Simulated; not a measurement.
# What r²SCAN and CCSD(T) cost for CHCaFSi

CHCaFSi (SMILES [F][Ca-]1[CH]=[Si+]1) has 5 atoms, and is taken here as neutral and with spin multiplicity 1. A run at the CCSD(T)/def2-TZVPP level (154 basis functions) took 35 s, on 2 threads of an Arm Neoverse V1.

Neighbour distances include: Ca–Si 3.06 Å, Ca–F 1.97 Å, Ca–C 2.48 Å, Si–C 1.66 Å. Single points, run with an electronic-structure code. Each run used 2 threads of an Arm Neoverse V1.
- PBE0 (def2-TZVPD, 165 functions; also forces): 4.8 s; energy −1105.27408 hartree, HOMO–LUMO gap 4.41 eV, dipole 3.06 D
- CCSD(T) (def2-TZVPP, 154 functions; 12 frozen orbitals): 35 s; energy −1104.44286 hartree, correlation energy −0.79058 hartree

No ratio is drawn from the two times, since the runs differ in settings.

Another geometry was used too. Neighbour distances include: Ca–Si 2.79 Å, Ca–F 1.89 Å, Ca–C 2.30 Å, Si–C 1.73 Å. Single point, run with an electronic-structure code. Settings: def2-SVP (75 functions); no search from other starts. r²SCAN-D4 took 1.7 s on 2 threads of an Arm Neoverse V1. Result: energy −1105.21592 hartree.

The CCSD(T)/def2-TZVPP run was launched with `dft run input.yaml --threads 2 --pin off --max-ram 4350MiB --events-out events.jsonl --progress --plain --runs-dir runs`.

Times are wall-clock times, each measured once on a shared host, where other jobs can slow it. The times of the program are those of a development build of December 2026. Unless noted, its times include a search for a lower state from other starts. The results hold for the settings shown, and need not be converged.
